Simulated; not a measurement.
NaCu2O3 at 2 levels of theory: results, times and hardware

The system is a crystal of composition NaCu2O3. A run at the r²SCAN level (6 atoms, 10×10×10 k mesh) needed 56 s, on 1 thread of an Intel Xeon at 2.6 GHz (Ice Lake). Every run below took under five minutes.

Cell: 6 atoms, space group Cmmm, edges of 6.102, 6.102 and 3.449 Å, angles of 90°, 90° and 144.2°, 12.52 Å³ per atom. Single points with forces and stress, run with an electronic-structure code. Settings: a 10×10×10 k mesh; no spin polarisation.

Method  Basis        Gap (eV)  Pressure (GPa)  Largest force (eV/Å)  Wall time  Hardware                                    Notes
PBE+U   PAW, 420 eV  none      1.1             0.129                 89 s       1 thread, Arm Neoverse N1                   U = 4 eV on Cu; also populations
r²SCAN  PAW, 500 eV  none      −5.5            0.280                 56 s       1 thread, Intel Xeon at 2.6 GHz (Ice Lake)

No ratio is drawn from the two times, since the runs differ in hardware and settings.

The r²SCAN run was launched with:
    dft run input.yaml --threads 1 --pin off --max-ram 2560MiB --backend cpu --events-out ev --progress --plain --runs-dir out

Times are wall-clock times, each measured once on a shared host, where other jobs can slow it. The program was a development build of December 2026, and later builds may differ in speed. The results hold for the settings shown, and need not be converged.
